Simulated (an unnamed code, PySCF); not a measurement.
# C4H9FO: results and run times by method

C4H9FO (SMILES CC(C)OCF) has 15 atoms, and is taken here as neutral and with spin multiplicity 1. A run at the CCSD(T)/def2-SVP level (129 basis functions) needed 31 s in the unnamed code, on 2 threads of an Arm Neoverse V2.

Neighbour distances: C–F 1.39 Å, C–O 1.36 to 1.44 Å, C–C 1.52 to 1.53 Å, C–H 1.10 to 1.11 Å. Single points, computed with the unnamed code. Each run used 2 threads of an Arm Neoverse V2.

| Method | Basis | Energy (hartree) | Correlation energy (hartree) | Wall time | Notes |
| --- | --- | --- | --- | --- | --- |
| MP2 | def2-TZVPP (312 functions) | −332.32704 | −1.18348 | 11 s | 6 frozen orbitals |
| CCSD(T) | def2-SVP (129 functions) | −331.78150 | −1.02559 | 31 s | 6 frozen orbitals |

No cost ratio is given, since the runs differ in settings.

Another geometry was used too. Neighbour distances: C–F 1.38 Å, C–O 1.36 to 1.44 Å, C–C 1.52 to 1.53 Å, C–H 1.09 to 1.10 Å. NMR calculation with field gradients, computed with PySCF 2.14.0 (with in-house routines). Settings: pcSseg-1 (147 functions); density fitting; PBE0. Result: mean C shielding 132.0 ppm, mean H shielding 29.20 ppm, HOMO–LUMO gap 9.65 eV.

Neighbour distances: C–F 1.38 Å, C–O 1.36 to 1.44 Å, C–C 1.52 to 1.53 Å, C–H 1.09 to 1.10 Å. Single point, run with the unnamed code. Settings: def2-SVP (129 functions); no search from other starts. r²SCAN-D4 took 2.3 s on 2 threads of an Arm Neoverse V2. Result: energy −332.47240 hartree.

The CCSD(T)/def2-SVP run was launched with `dft run input.yaml --threads 2 --pin off --max-ram 4350MiB --events-out events.jsonl --progress --plain --runs-dir runs`.

Each time is the wall time of a single run on a host shared with other jobs, which makes it rough. The unnamed code was a development build of December 2026, and later builds may differ in speed. Unless noted, its times include a search for a lower state from other starts. The results hold for the settings shown, and need not be converged.
